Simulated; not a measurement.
# Li3H at 3 levels of theory: results, times and hardware

Li3H has 4 atoms, and is taken here as neutral and with spin multiplicity 3, which need not be its ground state. A run at the PBE0-D4/def2-TZVPD level (60 basis functions) took 0.50 s, on 4 threads of an Arm Neoverse V1. Every run below took under ten seconds.

Neighbour distances: Li–Li 2.67 to 3.09 Å, Li–H 1.75 Å. Single points, run with an electronic-structure code. Settings: def2-TZVPD (60 functions); unrestricted; no search from other starts. Hardware for each run: 4 threads of an Arm Neoverse V1.
- PBE-D4 (started from an earlier run): 0.50 s; energy −23.03061 hartree
- r²SCAN-D4 (started from an earlier run): 1.1 s; energy −23.08674 hartree
- PBE0-D4: 0.50 s; energy −23.04569 hartree

No ratio to PBE-D4 is drawn for r²SCAN-D4 or PBE0-D4, because of different settings or a start from an earlier run.

The PBE0-D4 run was launched with `dft run in.yaml --threads 4 --pin off --events-out ev --progress --plain --max-ram 3916MiB`.

Each time is the wall time of a single run on a host shared with other jobs, which makes it rough. The program was a development build of December 2026, and later builds may differ in speed. The results hold for the settings shown, and need not be converged.
